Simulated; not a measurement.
# What PBE and r²SCAN cost for CdB2H8

The system is a periodic cell of composition CdB2H8. A run at the r²SCAN level (22 atoms, 5×5×5 k mesh) took 48 s, on 1 thread of an Arm Neoverse V2. Every run below took under a minute.

Cell: 22 atoms, space group P4_2nm, edges of 5.865, 5.865 and 6.172 Å, angles of 90°, 9.65 Å³ per atom. Single points with forces and stress, computed with an electronic-structure code. Settings: no spin polarisation.
- PBE (plane waves to 420 eV with PAW; 4×4×4 mesh): 14 s on 1 thread of an Intel Xeon Platinum 8259CL (Cascade Lake); gap 3.51 eV, pressure 0.0 GPa, largest force 0.113 eV/Å
- r²SCAN (plane waves to 500 eV with PAW; 5×5×5 mesh; also populations and field gradients): 48 s on 1 thread of an Arm Neoverse V2; gap 4.06 eV, pressure −1.5 GPa, largest force 0.239 eV/Å

No cost ratio is given, since the runs differ in hardware and settings.

The r²SCAN run was launched with `dft run input.yaml --threads 1 --pin off --max-ram 2560MiB --backend cpu --events-out ev --progress --plain --runs-dir out`.

Each time is the wall time of a single run on a shared host, where other jobs can slow it. The times of the program are those of a development build of December 2026. Gaps are read on the k mesh, which can miss the band edges. Results belong to these settings; their convergence is not shown here.
